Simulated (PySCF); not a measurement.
# What PBE0 and B3LYP cost for C6H8OSSi

C6H8OSSi (SMILES C=C(O[SiH3])c1cccs1) has 17 atoms, and is taken here as neutral and with spin multiplicity 1. An NMR calculation at the B3LYP/pcSseg-1 level (207 basis functions) took 97 s in PySCF, on 1 thread of an Intel Xeon at 2.5 GHz. Every run below took under five minutes.

Neighbour distances include: Si–O 1.68 Å, C–S 1.71 to 1.73 Å, C–O 1.36 Å, C–C 1.34 to 1.46 Å. NMR calculations, run with PySCF 2.14.0 (with in-house routines). Settings: pcSseg-1 (207 functions); density fitting. Each run used 1 thread of an Intel Xeon at 2.5 GHz.

| Method | Mean C shielding (ppm) | Mean H shielding (ppm) | HOMO–LUMO gap (eV) | Wall time | Notes |
| --- | --- | --- | --- | --- | --- |
| B3LYP | 47.1 | 25.77 | 4.71 | 97 s |  |
| PBE0 | 52.4 | 25.35 | 5.08 | 1.7 min | continuum solvent, dichloromethane |

No cost ratio is given, since the runs differ in settings.

Each time is the wall time of a single run on a host shared with other jobs, which makes it rough. Results belong to these settings; their convergence is not shown here.
